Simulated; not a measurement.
# C4H10BFO: results and run times by method

C4H10BFO (SMILES COB(F)C(C)C) has 17 atoms, and is taken here as neutral and with spin multiplicity 1. A run at the CCSD(T)/def2-SVP level (148 basis functions) needed 38 s, on 4 threads of an Arm Neoverse V1.

Neighbour distances include: C–O 1.42 Å, B–F 1.36 Å, B–O 1.36 Å, C–C 1.53 to 1.54 Å. Single points, computed with an electronic-structure code. Each one ran with 4 threads of an Arm Neoverse V1.
- MP2 (def2-TZVPP, 357 functions; 7 frozen orbitals): 9.0 s; energy −357.82485 hartree, correlation energy −1.28203 hartree
- CCSD(T) (def2-SVP, 148 functions; 7 frozen orbitals): 38 s; energy −357.25336 hartree, correlation energy −1.12207 hartree

No cost ratio is given, since the runs differ in settings.

Another geometry was used too. Neighbour distances include: C–O 1.40 Å, B–F 1.34 Å, B–O 1.33 Å, C–C 1.53 to 1.54 Å. Single point, run with an electronic-structure code. Settings: def2-SVP (148 functions); no search from other starts. r²SCAN-D4 took 1.9 s on 4 threads of an Arm Neoverse V1. Result: energy −358.00725 hartree.

The CCSD(T)/def2-SVP run was launched with `dft run input.yaml --threads 4 --pin off --max-ram 7830MiB --events-out events.jsonl --progress --plain --runs-dir runs`.

Times are wall-clock times, each measured once on a shared host, where other jobs can slow it. The times of the program are those of a development build of December 2026. Unless noted, its times include a search for a lower state from other starts. Results belong to these settings; their convergence is not shown here.
